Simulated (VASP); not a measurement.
# LiTcO3: results and run times by method

The system is a crystal of composition LiTcO3. A run at the r²SCAN level (5 atoms, 6×6×6 k mesh) finished in 68 s in VASP, with 1 MPI rank on an Intel Xeon 6975P-C (Granite Rapids). Every run below took under five minutes.

Cell: 5 atoms, space group Pm-3m, edges of 3.854 Å, angles of 90°, 11.45 Å³ per atom. Single points, run with VASP 6.6.1. Settings: no spin polarisation.

| Method | Basis | k mesh | Gap (eV) | Pressure (GPa) | Wall time | Hardware | Notes |
| --- | --- | --- | --- | --- | --- | --- | --- |
| LDA | PAW (Li_sv, O, Tc_pv), 750 eV | 8×8×8 | none | −14.1 | 51 s | 1 MPI rank, AMD EPYC (Zen 5) |  |
| PBEsol | PAW (Li_sv, O, Tc_pv), 750 eV | 7×7×7 | none | −9.5 | 36 s | 1 MPI rank, AMD EPYC (Zen 5) | also fields on a grid |
| r²SCAN | PAW (Li_sv, O, Tc_pv), 830 eV | 6×6×6 | none | −7.9 | 68 s | 1 MPI rank, Intel Xeon 6975P-C (Granite Rapids) |  |

No ratio to LDA is drawn for r²SCAN, since the runs differ in hardware and settings. The time of r²SCAN includes a first step with PBE, which took 18 s.

Each step of the r²SCAN run was launched with `mpirun -np 1 vasp_std > vasp.out`.

Times are wall-clock times, each measured once on a shared host, where other jobs can slow it. Results belong to these settings; their convergence is not shown here.
